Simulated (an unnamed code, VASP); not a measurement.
# What r²SCAN cost for CaMg

The system is a crystal of composition CaMg. A relaxation of cell and atoms at the r²SCAN+rVV10 level (4 atoms, 6×6×6 k mesh) took 1.8 min in the unnamed code, on 2 threads of an Arm Neoverse V2.

Starting cell: 4 atoms, space group C2/m, edges of 6.679, 6.679 and 5.671 Å, angles of 117.8°, 117.8° and 33.6°, 30.60 Å³ per atom. Relaxation of cell and atoms, run with the unnamed code. Settings: plane waves to 500 eV with PAW; a 6×6×6 k mesh; no spin polarisation. r²SCAN+rVV10 took 1.8 min on 2 threads of an Arm Neoverse V2. Result: relaxed volume 31.39 Å³/atom, no gap.

Another cell: 4 atoms, space group C2/m, edges of 6.464, 6.464 and 5.819 Å, angles of 110.1°, 110.1° and 33.7°, 31.52 Å³ per atom. Single point with forces, stress and fields on a grid, run with VASP 6.6.1. Settings: plane waves to 600 eV with PAW (Ca_sv, Mg); a 12×12×8 k mesh; no spin polarisation; PBEsol. Result: no gap, pressure −0.7 GPa, largest force 0.048 eV/Å.

The r²SCAN+rVV10 run was launched with `dft run input.yaml --threads 2 --pin off --max-ram 2211MiB --backend cpu --events-out ev --progress --plain --runs-dir out`.

Times are wall-clock times, each measured once on a shared host, where other jobs can slow it. The unnamed code was a development build of December 2026, and later builds may differ in speed. The results hold for the settings shown, and need not be converged.
